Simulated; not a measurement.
# How long does CCSD(T) take for Al2SiH6?

Al2SiH6 has 9 atoms, and is taken here as neutral and with spin multiplicity 1. A run at the CCSD(T)/def2-TZVPP level (210 basis functions) finished in 37 s, on 2 threads of an Arm Neoverse V1. Every run below took under a minute.

Neighbour distances: Al–Si 2.44 Å, Si–H 1.49 Å, Al–H 1.59 Å. Single points, computed with an electronic-structure code. Settings: def2-TZVPP (210 functions). Each run used 2 threads of an Arm Neoverse V1.

| Method | Energy (hartree) | Correlation energy (hartree) | HOMO–LUMO gap (eV) | Wall time | Notes |
| --- | --- | --- | --- | --- | --- |
| PBE-D4 | −777.50345 | – | – | 2.4 s |  |
| r²SCAN-D4 | −777.85055 | – | – | 4.6 s |  |
| B3LYP-D4 | −778.02347 | – | – | 3.1 s |  |
| PBE0-D4 | −777.58418 | – | 4.63 | 3.5 s |  |
| ωB97M-V | −777.85554 | – | – | 11 s |  |
| CCSD(T) | −776.60737 | −0.35913 | – | 37 s | 15 frozen orbitals |

On like hardware and at like settings, r²SCAN-D4 took about 1.9 times as long as PBE-D4, ωB97M-V about 4.6 times and CCSD(T) about 15 times.

The CCSD(T) run was launched with `dft run in.yaml --threads 2 --pin off --events-out ev --progress --plain --max-ram 4352MiB`.

Times are wall-clock times, each measured once on a host shared with other jobs, which makes it rough. The times of the program are those of a development build of December 2026. Unless noted, its times include a search for a lower state from other starts. The results hold for the settings shown, and need not be converged.
